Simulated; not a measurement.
# W32S65 at 3 levels of theory: results, times and hardware

The system is a supercell of composition W32S65 with a charge of −1 per cell. A run at the HSE06 level (97 atoms, 1×1×1 shifted k mesh) took 2.0 min, on one NVIDIA H100 GPU and 4 threads of an AMD EPYC 7R13 (Zen 3), building on an earlier run. Every run below took under five minutes.

Cell: 97 atoms, edges of 12.508, 12.508 and 12.165 Å, angles of 90°, 90° and 120°, 16.99 Å³ per atom. Single points with forces, computed with an electronic-structure code. Settings: spin-polarised; total moment held. Hardware for each run: one NVIDIA H100 GPU and 4 threads of an AMD EPYC 7R13 (Zen 3).

| Method | Basis | k mesh | Gap (eV) | Largest force (eV/Å) | Net moment (μB) | Wall time | Notes |
| --- | --- | --- | --- | --- | --- | --- | --- |
| PBE | PAW (an earlier set), 420 eV | 2×2×2 shifted | none | 0.106 | 1.00 | 39 s | started from an earlier run; also populations, field gradients and analysis of states |
| r²SCAN | PAW (an earlier set), 500 eV | 1×1×1 shifted | 0.04 | 0.491 | 1.00 | 8.0 s |  |
| HSE06 | PAW (an earlier set), 420 eV | 1×1×1 shifted | – | 0.615 | – | 2.0 min | started from an earlier run; also populations, field gradients and analysis of states |

No ratio to PBE is drawn for r²SCAN or HSE06, since the runs differ in settings. At one k point in this cell, the results of HSE06 may be off.

Times are wall-clock times, each measured once on a host shared with other jobs, which makes it rough. Other jobs may have used the GPU too. The times of the program are those of a development build of December 2026. With spin, its times can include a search for a lower state. Gaps lie between the cell's highest filled and lowest empty level on the k mesh. The results hold for the settings shown, and need not be converged.
